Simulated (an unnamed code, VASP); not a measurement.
# Si62Sb at 4 levels of theory: results, times and hardware

The system is a supercell of composition Si62Sb. A run at the HSE06 level (63 atoms, 1×1×1 k mesh) finished in VASP, on one NVIDIA H100 GPU and 4 MPI ranks on an AMD EPYC 7R13 (Zen 3).

Cell: 63 atoms, edges of 10.866 Å, angles of 90°, 20.36 Å³ per atom. Single points with forces and populations, computed with the unnamed code. Settings: spin-polarised. Hardware for each run: one NVIDIA H100 GPU and 2 threads of an AMD EPYC 7R13 (Zen 3).

| Method | Basis | k mesh | Gap (eV) | Largest force (eV/Å) | Net moment (μB) | Wall time | Notes |
| --- | --- | --- | --- | --- | --- | --- | --- |
| PBE | PAW, 420 eV | 1×1×1 shifted | 0.06 | 0.048 | 1.00 | 24 s | symmetry off; also analysis of states |
| PBEsol | PAW, 420 eV | 2×2×2 shifted | none | 0.386 | 0.43 | 36 s | also stress |
| r²SCAN | PAW, 500 eV | 1×1×1 shifted | 0.24 | 0.241 | 1.00 | 36 s | symmetry off; also analysis of states |

No ratio to PBE is drawn for r²SCAN, since the runs differ in settings.

The cell is the same as above. Single points with forces, stress and populations, computed with VASP 6.6.1. Settings: plane waves to 400 eV with PAW (Sb, Si); a 1×1×1 k mesh; spin-polarised.

| Method | Gap (eV) | Pressure (GPa) | Largest force (eV/Å) | Net moment (μB) | Hardware | Notes |
| --- | --- | --- | --- | --- | --- | --- |
| PBEsol | – | 0.0 | 0.441 | 0.00 | 1 MPI rank, Intel Xeon (Emerald Rapids) |  |
| HSE06 | 0.62 | 0.0 | 0.608 | 1.00 | 1 × NVIDIA H100 + 4 MPI ranks, AMD EPYC 7R13 (Zen 3) | PRECFOCK = Fast |

HSE06 includes a first step with PBE.

Each step of the HSE06 run was launched with `mpirun -np 4 vasp_gam > vasp.out`.

Times are wall-clock times, each measured once on a host shared with other jobs, which makes it rough. Other jobs may have used the GPU too. The unnamed code was a development build of December 2026, and later builds may differ in speed. With spin, its times can include a search for a lower state. Gaps lie between the cell's highest filled and lowest empty level on the k mesh. Some runs may not have reached the lowest state. The results hold for the settings shown, and need not be converged.
